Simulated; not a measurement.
# Si2H2OBr2: results and run times by method

Si2H2OBr2 (SMILES [SiH]O[SiH](Br)Br) has 7 atoms, and is taken here as neutral and with spin multiplicity 1. A run at the CCSD(T)/def2-SVP level (124 basis functions) finished in 24 s, on 2 threads of an Intel Xeon Platinum 8259CL (Cascade Lake). Every run below took under a minute.

Neighbour distances: Si–Br 2.23 Å, Si–O 1.64 to 1.68 Å, Si–H 1.47 to 1.54 Å. Single points, run with an electronic-structure code. Each one ran with 2 threads of an Intel Xeon Platinum 8259CL (Cascade Lake).
- PBE0 (def2-TZVPD, 258 functions; also forces): 21 s; energy −5802.99040 hartree, HOMO–LUMO gap 4.27 eV, dipole 0.90 D
- MP2 (def2-TZVPP, 239 functions; 29 frozen orbitals): 17 s; energy −5799.92305 hartree, correlation energy −0.99342 hartree
- CCSD(T) (def2-SVP, 124 functions; 29 frozen orbitals): 24 s; energy −5798.84712 hartree, correlation energy −0.85909 hartree

No ratio to PBE0/def2-TZVPD is drawn for MP2/def2-TZVPP or CCSD(T)/def2-SVP, since the runs differ in settings.

Another geometry was used too. Neighbour distances: Si–Br 2.21 Å, Si–O 1.59 to 1.66 Å, Si–H 1.44 to 1.49 Å. Single point, run with an electronic-structure code. Settings: def2-SVP (124 functions); no search from other starts. r²SCAN-D4 took 3.3 s on 2 threads of an Intel Xeon Platinum 8259CL (Cascade Lake). Result: energy −5802.87369 hartree, HOMO–LUMO gap 2.62 eV.

The CCSD(T)/def2-SVP run was launched with `dft run input.yaml --threads 2 --pin off --max-ram 4350MiB --events-out events.jsonl --progress --plain --runs-dir runs`.

Each time is the wall time of a single run on a shared host, where other jobs can slow it. The program was a development build of December 2026, and later builds may differ in speed. Unless noted, its times include a search for a lower state from other starts. The results hold for the settings shown, and need not be converged.
